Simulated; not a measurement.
What PBE and CCSD(T) cost for Sn2NHF6

Sn2NHF6 has 10 atoms, and is taken here as neutral and with spin multiplicity 1. A run at the CCSD(T)/def2-SVP level (155 basis functions) took 2.3 min, on 4 threads of an Arm Neoverse V1, building on an earlier run. Every run below took under five minutes.

Neighbour distances: Sn–Sn 3.27 Å, Sn–F 1.90 to 1.97 Å, Sn–N 1.97 to 2.02 Å, N–H 1.02 Å. Single points, computed with an electronic-structure code. Settings: no search from other starts; core potential; started from an earlier run. Each one ran with 4 threads of an Arm Neoverse V1.

Method      Basis                      Energy (hartree)  Correlation energy (hartree)  HOMO–LUMO gap (eV)  Dipole (D)  Wall time  Notes
PBE-D4      def2-TZVP (323 functions)  −1082.90419       –                             3.14                –           5.5 s
r²SCAN-D4   def2-TZVP (323 functions)  −1083.42024       –                             3.71                3.98        11 s       also forces
HF          def2-TZVP (323 functions)  −1078.85550       –                             13.16               –           8.0 s
PBE0-D4     def2-TZVP (323 functions)  −1082.90012       –                             5.65                –           12 s
r²SCANh-D4  def2-TZVP (323 functions)  −1083.35389       –                             4.63                –           15 s
PBE-QIDH    def2-TZVP (323 functions)  −1082.42727       –                             –                   –           20 s       15 frozen orbitals
MP2         def2-TZVP (323 functions)  −1081.19494       −2.33943                      –                   –           16 s       15 frozen orbitals
RPA@PBE     def2-TZVP (323 functions)  −1082.08949       −3.39773                      –                   –           25 s       15 frozen orbitals
CCSD(T)     def2-SVP (155 functions)   −1079.52639       −1.55126                      –                   –           2.3 min    15 frozen orbitals

No ratio to PBE-D4/def2-TZVP is drawn for the higher levels, because of different settings or a start from an earlier run.

The CCSD(T)/def2-SVP run was launched with:
    dft run in.yaml --threads 4 --pin off --events-out ev --progress --plain --max-ram 4787MiB

Times are wall-clock times, each measured once on a host shared with other jobs, which makes it rough. The program was a development build of December 2026, and later builds may differ in speed. Results belong to these settings; their convergence is not shown here.
